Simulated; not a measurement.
# The cost of calculations on C4H11CuO2

C4H11CuO2 (SMILES CC(C)(C)[O][Cu-][OH2+]) has 18 atoms, and is taken here as neutral and with spin multiplicity 1. A run at the CCSD(T)/def2-TZVPP level (404 basis functions) took 1.7 min, on one NVIDIA H100 GPU and 2 threads of an AMD EPYC 7R13 (Zen 3). Every run below took under five minutes.

Neighbour distances include: Cu–O 1.78 to 1.94 Å, C–O 1.39 Å, C–C 1.53 Å, O–H 0.96 Å. Single points, computed with an electronic-structure code. Hardware for each run: one NVIDIA H100 GPU and 2 threads of an AMD EPYC 7R13 (Zen 3).

| Method | Basis | Energy (hartree) | Correlation energy (hartree) | HOMO–LUMO gap (eV) | Dipole (D) | Wall time | Notes |
| --- | --- | --- | --- | --- | --- | --- | --- |
| LDA | def2-TZVPP (404 functions) | −1944.84685 | – | 2.31 | – | 14 s |  |
| revPBE-D4 | def2-TZVPP (404 functions) | −1950.02141 | – | 2.19 | – | 17 s |  |
| B97M-V | def2-TZVPP (404 functions) | −1949.80321 | – | 2.72 | – | 23 s |  |
| r²SCAN-D4 | def2-TZVPP (404 functions) | −1950.00001 | – | 2.90 | 6.66 | 17 s | also forces |
| BHLYP-D4 | def2-TZVPP (404 functions) | −1949.94625 | – | 6.47 | – | 12 s |  |
| HSE06-D4 | def2-TZVPP (404 functions) | −1949.56399 | – | 3.71 | – | 16 s |  |
| PBE0-D4 | def2-TZVPP (404 functions) | −1949.58487 | – | 4.48 | – | 13 s |  |
| PBE-QIDH | def2-TZVPP (404 functions) | −1949.28226 | – | – | – | 22 s | 15 frozen orbitals |
| MP2 | def2-QZVPP (772 functions) | −1948.58099 | −1.85736 | – | – | 1.9 min | 15 frozen orbitals |
| RPA@PBE | def2-TZVPP (404 functions) | −1949.15284 | −2.59585 | – | – | 19 s | 15 frozen orbitals |
| CCSD(T) | def2-TZVPP (404 functions) | −1948.45106 | −1.78265 | – | – | 1.7 min | 15 frozen orbitals |

No ratio to LDA/def2-TZVPP is drawn for the higher levels, because of different settings or a GPU on a shared host. A busy host probably lengthened several of these runs.

The CCSD(T)/def2-TZVPP run was launched with `dft run in.yaml --threads 2 --pin off --events-out ev --progress --plain --max-ram 22528MiB --backend cuda --devices 0, --max-vram 18GiB`.

Each time is the wall time of a single run on a host shared with other jobs, which makes it rough. Other jobs may have used the GPU too. The program was a development build of December 2026, and later builds may differ in speed. Unless noted, its times include a search for a lower state from other starts. Results belong to these settings; their convergence is not shown here.
